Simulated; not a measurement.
# Bi2Se3 at 3 levels of theory: results, times and hardware

The system is a crystal of composition Bi2Se3. A run at the r²SCAN level (10 atoms, 6×6×6 k mesh) needed 1.8 min, on 1 thread of an Arm Neoverse V1. Every run below took under ten minutes.

Cell: 10 atoms, space group R-3c, edges of 7.898 Å, angles of 56.8°, 32.28 Å³ per atom. Single points with forces and stress, run with an electronic-structure code. Settings: a 6×6×6 k mesh; no spin polarisation. Hardware for each run: 1 thread of an Arm Neoverse V1.

| Method | Basis | Gap (eV) | Pressure (GPa) | Largest force (eV/Å) | Wall time | Notes |
| --- | --- | --- | --- | --- | --- | --- |
| PBE | PAW, 420 eV | 0.84 | 0.0 | 0.006 | 7.4 min | also bands on a path, DOS, Bader charges, populations and fields on a grid |
| r²SCAN | PAW, 500 eV | 1.05 | −1.2 | 0.062 | 1.8 min |  |

No cost ratio is given, since the runs differ in settings.

Starting cell: 10 atoms, space group R-3c, edges of 7.399, 7.399 and 7.767 Å, angles of 118.4°, 118.4° and 60°, 30.75 Å³ per atom. Relaxation of cell and atoms, computed with an electronic-structure code. Settings: plane waves to 500 eV with PAW; a 4×4×4 k mesh; no spin polarisation. r²SCAN+rVV10 took 2.9 min on 4 threads of an Arm Neoverse V1. Result: relaxed volume 30.95 Å³/atom, gap 0.90 eV.

The r²SCAN run was launched with `dft run input.yaml --threads 1 --pin off --max-ram 2560MiB --backend cpu --events-out ev --progress --plain --runs-dir out`.

Each time is the wall time of a single run on a shared host, where other jobs can slow it. The program was a development build of December 2026, and later builds may differ in speed. Gaps are read on the k mesh, which can miss the band edges. Results belong to these settings; their convergence is not shown here.
